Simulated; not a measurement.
Timings for KF: PBEsol and r²SCAN

The system is a crystal of composition KF. A relaxation of cell and atoms at the r²SCAN+rVV10 level (6 atoms, 12×12×4 k mesh) took 76 s, on 2 threads of an AMD EPYC 7R13 (Zen 3).

Starting cell: 6 atoms, space group Fm-3m, edges of 3.753, 3.753 and 9.183 Å, angles of 90°, 90° and 120°, 18.67 Å³ per atom. Relaxation of cell and atoms, run with an electronic-structure code. Further output: fields on a grid. Settings: plane waves to 500 eV with PAW; a 12×12×4 k mesh; no spin polarisation. r²SCAN+rVV10 took 76 s on 2 threads of an AMD EPYC 7R13 (Zen 3). Result: relaxed volume 18.40 Å³/atom, gap 6.92 eV.

Starting cell: 6 atoms, space group P3_221, edges of 3.891, 3.891 and 8.559 Å, angles of 90°, 90° and 120°, 18.70 Å³ per atom. Relaxation of cell and atoms, run with an electronic-structure code. Further output: fields on a grid. Settings: plane waves to 420 eV with PAW; a 6×6×4 k mesh; no spin polarisation. PBEsol took 34 s on 2 threads of an AMD EPYC 7R13 (Zen 3). Result: relaxed volume 18.67 Å³/atom, gap 6.15 eV.

The r²SCAN+rVV10 run was launched with:
    dft run input.yaml --threads 2 --pin off --max-ram 29491MiB --backend cpu --events-out ev --progress --plain --runs-dir out

Each time is the wall time of a single run on a host shared with other jobs, which makes it rough. The times of the program are those of a development build of December 2026. Gaps are read on the k mesh, which can miss the band edges. The results hold for the settings shown, and need not be converged.
